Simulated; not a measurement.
How long does r²SCAN take for GaGeSiHCl?

GaGeSiHCl (SMILES [Si]=[GeH][Ga+][Cl]) has 5 atoms, and is taken here with a charge of +1 and with spin multiplicity 1. A run at the r²SCAN-D4/def2-SVP level (105 basis functions) needed 2.0 s, on 1 thread of an Intel Xeon 6975P-C (Granite Rapids).

Neighbour distances: Ga–Ge 2.66 Å, Ga–Cl 2.09 Å, Ge–Si 2.49 Å, Ge–H 1.65 Å. Single points, run with an electronic-structure code. Hardware for each run: 1 thread of an Intel Xeon 6975P-C (Granite Rapids).

Method     Basis                     Energy (hartree)  HOMO–LUMO gap (eV)  Wall time  Notes
r²SCAN-D4  def2-SVP (105 functions)  −4751.05448       1.25                2.0 s      no search from other starts
HF         STO-3G (55 functions)     −4693.18169       –                   0.91 s

No ratio is drawn from the two times, since the runs differ in settings.

The r²SCAN-D4/def2-SVP run was launched with:
    dft run input.yaml --threads 1 --pin off --max-ram 2610MiB --events-out events.jsonl --progress --plain --runs-dir runs

Times are wall-clock times, each measured once on a shared host, where other jobs can slow it. The times of the program are those of a development build of December 2026. Unless noted, its times include a search for a lower state from other starts. Results belong to these settings; their convergence is not shown here.
